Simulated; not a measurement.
# Timings for KH2S: PBE, CCSD(T) and more

KH2S (SMILES S.[K+]) has 4 atoms, and is taken here with a charge of +1 and with spin multiplicity 1. A run at the CCSD(T)/def2-TZVPPD level (121 basis functions) finished in 3.8 s, on 2 threads of an Intel Xeon Platinum 8259CL (Cascade Lake). Every run below took under ten seconds.

Neighbour distances: S–H 1.34 Å. No bond of normal length joins K and H2S, which come within 4.89 Å. Single points, computed with an electronic-structure code. Settings: def2-TZVPPD (121 functions). Each run used 2 threads of an Intel Xeon Platinum 8259CL (Cascade Lake).
- PBE-D4: 1.1 s; energy −998.76573 hartree
- r²SCAN-D4: 1.9 s; energy −999.09693 hartree
- B3LYP-D4: 1.6 s; energy −999.19778 hartree
- PBE0-D4: 1.2 s; energy −998.85023 hartree, HOMO–LUMO gap 5.23 eV
- ωB97M-V: 4.4 s; energy −999.10589 hartree
- CCSD(T) (10 frozen orbitals): 3.8 s; energy −998.10995 hartree, correlation energy −0.38878 hartree

With matching settings and hardware, r²SCAN-D4 took about 1.8 times as long as PBE-D4, ωB97M-V about 4.2 times and CCSD(T) about 3.6 times.

The CCSD(T) run was launched with `dft run in.yaml --threads 2 --pin off --events-out ev --progress --plain --max-ram 5222MiB`.

Each time is the wall time of a single run on a host shared with other jobs, which makes it rough. The times of the program are those of a development build of December 2026. Unless noted, its times include a search for a lower state from other starts. Results belong to these settings; their convergence is not shown here.
